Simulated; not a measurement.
# What r²SCAN and PBE0 cost for C5H3F2N

C5H3F2N (SMILES Fc1cccc(F)n1) has 11 atoms, and is taken here as neutral and with spin multiplicity 3, which need not be its ground state. A run at the PBE0/def2-SVPD level (190 basis functions) needed 39 s, on 2 threads of an Intel Xeon 6975P-C (Granite Rapids).

Neighbour distances: C–F 1.33 Å, C–N 1.32 Å, C–C 1.40 Å, C–H 1.09 Å. Single point, computed with an electronic-structure code. Settings: def2-SVPD (190 functions); unrestricted. PBE0 took 39 s on 2 threads of an Intel Xeon 6975P-C (Granite Rapids). Result: energy −445.83972 hartree.

Another geometry was used too. Neighbour distances: C–F 1.33 Å, C–N 1.31 Å, C–C 1.39 Å, C–H 1.08 Å. Single point, run with an electronic-structure code. Settings: def2-SVP (127 functions); unrestricted; no search from other starts. r²SCAN-D4 took 5.1 s on 2 threads of an Intel Xeon 6975P-C (Granite Rapids). Result: energy −446.06306 hartree.

The PBE0/def2-SVPD run was launched with `dft run input.yaml --threads 2 --pin off --max-ram 5220MiB --events-out events.jsonl --progress --plain --runs-dir runs`.

Each time is the wall time of a single run on a shared host, where other jobs can slow it. The times of the program are those of a development build of December 2026. Unless noted, its times include a search for a lower state from other starts. Results belong to these settings; their convergence is not shown here.
